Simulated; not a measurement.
# What PBE and HSE06 cost for Ga32As19P13

The system is a periodic cell of composition Ga32As19P13. A run at the HSE06 level (64 atoms, 1×1×1 k mesh) needed 34 s, on one NVIDIA H100 GPU and 11 threads of an AMD EPYC 7R13 (Zen 3).

Cell: 64 atoms, space group P1, edges of 11.136 Å, angles of 90°, 21.58 Å³ per atom. Single points with forces, populations and analysis of states, run with an electronic-structure code. Settings: a 1×1×1 k mesh; no spin polarisation. Hardware for each run: one NVIDIA H100 GPU and 11 threads of an AMD EPYC 7R13 (Zen 3).
- PBE (plane waves to 420 eV with PAW): 4.9 s; gap 0.99 eV, largest force 0.040 eV/Å
- r²SCAN (plane waves to 500 eV with PAW): 9.5 s; gap 1.50 eV, largest force 0.077 eV/Å
- HSE06 (plane waves to 420 eV with PAW): 34 s; gap 1.95 eV, largest force 0.075 eV/Å

No ratio to PBE is drawn for r²SCAN or HSE06, because of different settings or a GPU on a shared host. The gap is 0.96 eV wider with HSE06 than with PBE.

The HSE06 run was launched with `dft run in.yaml --threads 11 --pin off --max-ram 161500MiB --runs-dir r --events-out ev --progress --plain --backend cuda --devices 0, --max-vram 75GiB`.

Times are wall-clock times, each measured once on a host shared with other jobs, which makes it rough. Other jobs may have used the GPU too. The program was a development build of December 2026, and later builds may differ in speed. Gaps are read on the k mesh, which can miss the band edges. Results belong to these settings; their convergence is not shown here.
